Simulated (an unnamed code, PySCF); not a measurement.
# The cost of calculations on C2H6BeO

C2H6BeO has 10 atoms, and is taken here as neutral and with spin multiplicity 1. A run at the CCSD(T)/def2-TZVPP level (196 basis functions) needed 52 s in the unnamed code, on 4 threads of an Arm Neoverse V1, building on an earlier run.

Neighbour distances: C–O 1.38 Å, Be–O 1.39 Å, Be–C 1.69 Å, C–H 1.09 to 1.10 Å. Single points, run with the unnamed code. Settings: no search from other starts; started from an earlier run. Each run used 4 threads of an Arm Neoverse V1.

| Method | Basis | Energy (hartree) | Correlation energy (hartree) | HOMO–LUMO gap (eV) | Wall time | Notes |
| --- | --- | --- | --- | --- | --- | --- |
| PBE-D4 | def2-TZVP (148 functions) | −169.68127 | – | 6.23 | 1.4 s |  |
| revPBE-D4 | def2-TZVP (148 functions) | −169.86867 | – | 6.15 | 0.95 s |  |
| r²SCAN-D4 | def2-TZVP (148 functions) | −169.80805 | – | 7.11 | 2.4 s |  |
| HF | def2-TZVP (148 functions) | −168.84714 | – | 13.19 | 0.60 s |  |
| B3LYP-D4 | def2-TZVP (148 functions) | −169.93528 | – | 7.86 | 1.9 s |  |
| BHLYP-D4 | def2-TZVP (148 functions) | −169.82398 | – | 10.07 | 2.3 s |  |
| ωB97X-V | def2-TZVP (148 functions) | −169.85490 | – | 12.13 | 4.6 s |  |
| PBE-QIDH | def2-TZVP (148 functions) | −169.67571 | – | – | 2.0 s | 3 frozen orbitals |
| MP2 | def2-TZVP (148 functions) | −169.49536 | −0.64822 | – | 3.4 s | 3 frozen orbitals |
| RPA@PBE | def2-TZVP (148 functions) | −169.88938 | −1.07663 | – | 3.1 s | 3 frozen orbitals |
| CCSD(T) | def2-TZVPP (196 functions) | −169.57395 | −0.72452 | – | 52 s | 3 frozen orbitals |

No ratio to PBE-D4/def2-TZVP is drawn for the higher levels, because of different settings or a start from an earlier run.

Another geometry was used too. Neighbour distances: C–O 1.37 Å, Be–O 1.37 Å, Be–C 1.73 Å, C–H 1.09 to 1.10 Å. Single point, run with PySCF 2.14.0. Settings: ma-def2-TZVP (164 functions). G₀W₀@B3LYP result: HOMO–LUMO gap 11.16 eV.

The GW gap is that between quasiparticle levels.

The CCSD(T)/def2-TZVPP run was launched with `dft run in.yaml --threads 4 --pin off --events-out ev --progress --plain --max-ram 3916MiB`.

Times are wall-clock times, each measured once on a shared host, where other jobs can slow it. The unnamed code was a development build of December 2026, and later builds may differ in speed. Results belong to these settings; their convergence is not shown here.
